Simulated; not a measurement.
What LDA and r²SCAN cost for Ru16Si

The system is a supercell of composition Ru16Si. A run at the r²SCAN level (17 atoms, 4×4×2 k mesh) finished in 14 s, on 8 threads of an Intel Xeon 6975P-C (Granite Rapids). Every run below took under a minute.

Cell: 17 atoms, edges of 5.445, 5.445 and 8.574 Å, angles of 90°, 90° and 120°, 12.95 Å³ per atom. Single points with forces, run with an electronic-structure code. Settings: a 4×4×2 k mesh; no spin polarisation. Each one ran with 8 threads of an Intel Xeon 6975P-C (Granite Rapids).

Method  Basis                         Gap (eV)  Largest force (eV/Å)  Wall time
LDA     PAW (an earlier set), 420 eV  none      0.282                 6.9 s
PBEsol  PAW (an earlier set), 420 eV  none      0.274                 6.3 s
r²SCAN  PAW (an earlier set), 500 eV  none      0.065                 14 s

No ratio to LDA is drawn for r²SCAN, since the runs differ in settings.

The r²SCAN run was launched with:
    dft run input.yaml --threads 8 --pin off --max-ram 18841MiB --backend cpu --events-out ev --progress --plain --runs-dir out

Each time is the wall time of a single run on a shared host, where other jobs can slow it. The times of the program are those of a development build of December 2026. The results hold for the settings shown, and need not be converged.
